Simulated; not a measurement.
What LDA and CCSD(T) cost for SiNH4I

SiNH4I (SMILES N[SiH2]I) has 7 atoms, and is taken here as neutral and with spin multiplicity 1. A run at the CCSD(T)/def2-TZVPP level (179 basis functions) took 70 s, on 2 threads of an Arm Neoverse V1.

Neighbour distances: Si–I 2.47 Å, Si–N 1.70 Å, Si–H 1.48 Å, N–H 1.01 Å. Single points, computed with an electronic-structure code. Settings: core potential. Each run used 2 threads of an Arm Neoverse V1.

Method      Basis                       Energy (hartree)  Correlation energy (hartree)  HOMO–LUMO gap (eV)  Dipole (D)  Wall time  Notes
LDA         def2-TZVPP (179 functions)  −642.40942        –                             5.25                –           1.2 s
revPBE-D4   def2-TZVPP (179 functions)  −644.43773        –                             5.35                –           1.9 s
B97M-V      def2-TZVPP (179 functions)  −644.36194        –                             5.89                –           9.0 s
r²SCAN-D4   def2-TZVPP (179 functions)  −644.52265        –                             5.95                2.18        4.7 s      also forces
HSE06-D4    def2-TZVPP (179 functions)  −644.28188        –                             6.57                –           3.2 s
PBE0-D4     def2-TZVPP (179 functions)  −644.29336        –                             7.34                –           2.7 s
r²SCANh-D4  def2-TZVPP (179 functions)  −644.50859        –                             6.67                –           5.0 s
PBE-QIDH    def2-TZVPP (179 functions)  −644.04610        –                             –                   –           5.5 s      10 frozen orbitals
MP2         def2-QZVPP (329 functions)  −643.53130        −1.03439                      –                   –           14 s       10 frozen orbitals
RPA@PBE     def2-TZVPP (179 functions)  −643.64545        −1.19932                      –                   –           5.0 s      10 frozen orbitals
CCSD(T)     def2-TZVPP (179 functions)  −643.33862        −0.85513                      –                   –           70 s       10 frozen orbitals

At the same numerical settings on the same kind of machine, PBE-QIDH/def2-TZVPP took about 4.4 times as long as LDA/def2-TZVPP, RPA@PBE/def2-TZVPP about 4.0 times and CCSD(T)/def2-TZVPP about 56 times. No ratio to LDA/def2-TZVPP is drawn for r²SCAN-D4/def2-TZVPP or MP2/def2-QZVPP, since the runs differ in settings.

The CCSD(T)/def2-TZVPP run was launched with:
    dft run in.yaml --threads 2 --pin off --events-out ev --progress --plain --max-ram 4352MiB

Times are wall-clock times, each measured once on a host shared with other jobs, which makes it rough. The program was a development build of December 2026, and later builds may differ in speed. Unless noted, its times include a search for a lower state from other starts. Results belong to these settings; their convergence is not shown here.
